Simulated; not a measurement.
AlSi23O48 at 2 levels of theory: results, times and hardware

The system is a supercell of composition AlSi23O48. A relaxation of the atoms at the HSE06 level (72 atoms, 1×1×1 shifted k mesh) needed 4.1 min, on one NVIDIA GB300 GPU and 8 threads of an Arm Neoverse V2.

Starting cell: 72 atoms, edges of 9.902, 9.902 and 10.886 Å, angles of 90°, 90° and 120°, 12.84 Å³ per atom. Relaxation of the atoms, run with an electronic-structure code. Further output: populations and analysis of states. Settings: plane waves to 420 eV with PAW; a 1×1×1 shifted k mesh; spin-polarised; symmetry off. HSE06 took 4.1 min on one NVIDIA GB300 GPU and 8 threads of an Arm Neoverse V2. Result: gap 1.30 eV, net moment 1.00 μB.

Starting cell: 72 atoms, edges of 9.902, 9.902 and 10.886 Å, angles of 90°, 90° and 120°, 12.84 Å³ per atom. Its atoms' positions may differ from those above. Relaxation of the atoms, computed with an electronic-structure code. Further output: populations. Settings: plane waves to 420 eV with PAW; a 1×1×1 shifted k mesh; spin-polarised; symmetry off. PBEsol took 9.4 s on one NVIDIA GB300 GPU and 8 threads of an Arm Neoverse V2. Result: gap 0.10 eV, net moment 1.00 μB.

The HSE06 run was launched with:
    dft run in.yaml --threads 8 --pin off --max-ram 118750MiB --runs-dir r --events-out ev --progress --plain --backend cuda --devices 0,

Each time is the wall time of a single run on a host shared with other jobs, which makes it rough. Other jobs may have used the GPU too. The program was a development build of December 2026, and later builds may differ in speed. With spin, its times can include a search for a lower state. Gaps lie between the cell's highest filled and lowest empty level on the k mesh. The 1×1×1 mesh is coarse, and a denser one would cost more. The results hold for the settings shown, and need not be converged.
